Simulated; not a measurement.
# The cost of calculations on C6H11CuS

C6H11CuS has 19 atoms, and is taken here as neutral and with spin multiplicity 1. A run at the CCSD(T)/def2-SVP level (188 basis functions) needed 71 s, on 4 threads of an Intel Xeon Platinum 8581C (Emerald Rapids), building on an earlier run. Every run below took under five minutes.

Neighbour distances include: Cu–S 2.25 Å, Cu–C 1.88 Å, C–S 1.86 to 1.87 Å, C–C 1.35 to 1.53 Å. Single points, computed with an electronic-structure code. Settings: no search from other starts. Each one ran with 4 threads of an Intel Xeon Platinum 8581C (Emerald Rapids).

| Method | Basis | Energy (hartree) | Correlation energy (hartree) | HOMO–LUMO gap (eV) | Dipole (D) | Wall time | Notes |
| --- | --- | --- | --- | --- | --- | --- | --- |
| PBE-D4 | def2-TZVP (334 functions) | −2273.34707 | – | 3.18 | – | 3.9 s | started from an earlier run |
| r²SCAN-D4 | def2-TZVP (334 functions) | −2273.88340 | – | 3.44 | – | 6.5 s | started from an earlier run |
| HF | STO-3G (68 functions) | −2244.21179 | – | 6.48 | – | 1.2 s |  |
| BHLYP-D4 | def2-TZVP (334 functions) | −2273.84987 | – | 7.25 | – | 8.5 s | started from an earlier run |
| HSE06-D4 | def2-TZVP (334 functions) | −2273.37393 | – | 4.41 | – | 8.5 s | started from an earlier run |
| PBE0-D4 | def2-TZVP (334 functions) | −2273.39991 | – | 5.20 | 6.80 | 15 s | started from an earlier run; also forces |
| MP2 | def2-TZVP (334 functions) | −2271.75424 | −1.63274 | – | – | 11 s | 20 frozen orbitals; started from an earlier run |
| RPA@PBE | def2-TZVP (334 functions) | −2272.49633 | −2.49757 | – | – | 11 s | 20 frozen orbitals; started from an earlier run |
| CCSD(T) | def2-SVP (188 functions) | −2270.90474 | −1.40238 | – | – | 71 s | 20 frozen orbitals; started from an earlier run |

No ratio to PBE-D4/def2-TZVP is drawn for the higher levels, because of different settings or a start from an earlier run.

The CCSD(T)/def2-SVP run was launched with `dft run in.yaml --threads 4 --pin off --events-out ev --progress --plain --max-ram 4787MiB`.

Times are wall-clock times, each measured once on a host shared with other jobs, which makes it rough. The times of the program are those of a development build of December 2026. Results belong to these settings; their convergence is not shown here.
